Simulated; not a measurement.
What r²SCAN and CCSD(T) cost for CH8Cl2Si3

CH8Cl2Si3 (SMILES [SiH3]C([SiH3])[SiH](Cl)Cl) has 14 atoms, and is taken here as neutral and with spin multiplicity 1. A run at the CCSD(T)/def2-SVP level (144 basis functions) took 8.7 s, on 4 threads of an Intel Xeon Platinum 8375C (Ice Lake). Every run below took under ten seconds.

Neighbour distances: Si–Cl 2.08 Å, Si–C 1.87 to 1.91 Å, Si–H 1.48 to 1.49 Å, C–H 1.11 Å. Single points, run with an electronic-structure code. Each one ran with 4 threads of an Intel Xeon Platinum 8375C (Ice Lake).

Method   Basis                       Energy (hartree)  Correlation energy (hartree)  Wall time  Notes
MP2      def2-TZVPP (353 functions)  −1829.44995       −0.92892                      7.8 s      26 frozen orbitals
CCSD(T)  def2-SVP (144 functions)    −1828.66408       −0.81319                      8.7 s      26 frozen orbitals

No ratio is drawn from the two times, since the runs differ in settings.

Another geometry was used too. Neighbour distances: Si–Cl 2.02 Å, Si–C 1.89 to 1.91 Å, Si–H 1.46 Å, C–H 1.09 Å. Single point, computed with an electronic-structure code. Settings: def2-SVP (144 functions); no search from other starts. r²SCAN-D4 took 1.3 s on 4 threads of an Intel Xeon Platinum 8375C (Ice Lake). Result: energy −1831.15513 hartree.

The CCSD(T)/def2-SVP run was launched with:
    dft run input.yaml --threads 4 --pin off --max-ram 7830MiB --events-out events.jsonl --progress --plain --runs-dir runs

Times are wall-clock times, each measured once on a shared host, where other jobs can slow it. The program was a development build of December 2026, and later builds may differ in speed. Unless noted, its times include a search for a lower state from other starts. The results hold for the settings shown, and need not be converged.
